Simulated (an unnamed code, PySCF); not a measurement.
# C4H12P2: results and run times by method

C4H12P2 (SMILES CC(C)(C)PP) has 18 atoms, and is taken here as neutral and with spin multiplicity 1. A run at the CCSD(T)/def2-SVP level (152 basis functions) took 30 s in the unnamed code, on 4 threads of an Arm Neoverse V1.

Neighbour distances include: P–P 2.24 Å, C–P 1.90 Å, C–C 1.53 Å, P–H 1.43 Å. NMR calculations, computed with PySCF 2.14.0 (with in-house routines). Settings: pcSseg-1 (176 functions); density fitting. Hardware for each run: 1 thread of an Arm Neoverse V2.

| Method | Mean C shielding (ppm) | Mean H shielding (ppm) | HOMO–LUMO gap (eV) | Notes |
| --- | --- | --- | --- | --- |
| PBE | 147.7 | 29.60 | 4.67 |  |
| PBE0 | 153.8 | 29.69 | 6.63 | continuum solvent, cyclohexane |

Another geometry was used too. Neighbour distances include: P–P 2.26 Å, C–P 1.92 Å, C–C 1.53 to 1.54 Å, P–H 1.44 Å. Single points, run with the unnamed code. Hardware for each run: 4 threads of an Arm Neoverse V1.

| Method | Basis | Energy (hartree) | Correlation energy (hartree) | Wall time | Notes |
| --- | --- | --- | --- | --- | --- |
| MP2 | def2-TZVPP (376 functions) | −841.03592 | −1.03282 | 12 s | 14 frozen orbitals |
| CCSD(T) | def2-SVP (152 functions) | −840.55378 | −0.95530 | 30 s | 14 frozen orbitals |

No ratio is drawn from the two times, since the runs differ in settings.

Another geometry was used too. Neighbour distances include: P–P 2.16 Å, C–P 1.89 Å, C–C 1.53 Å, P–H 1.39 to 1.40 Å. Single point, computed with the unnamed code. Settings: def2-SVP (152 functions); no search from other starts. r²SCAN-D4 took 2.3 s on 4 threads of an Arm Neoverse V1. Result: energy −841.86983 hartree.

The CCSD(T)/def2-SVP run was launched with `dft run input.yaml --threads 4 --pin off --max-ram 7830MiB --events-out events.jsonl --progress --plain --runs-dir runs`.

Each time is the wall time of a single run on a host shared with other jobs, which makes it rough. The unnamed code was a development build of December 2026, and later builds may differ in speed. Unless noted, its times include a search for a lower state from other starts. Results belong to these settings; their convergence is not shown here.
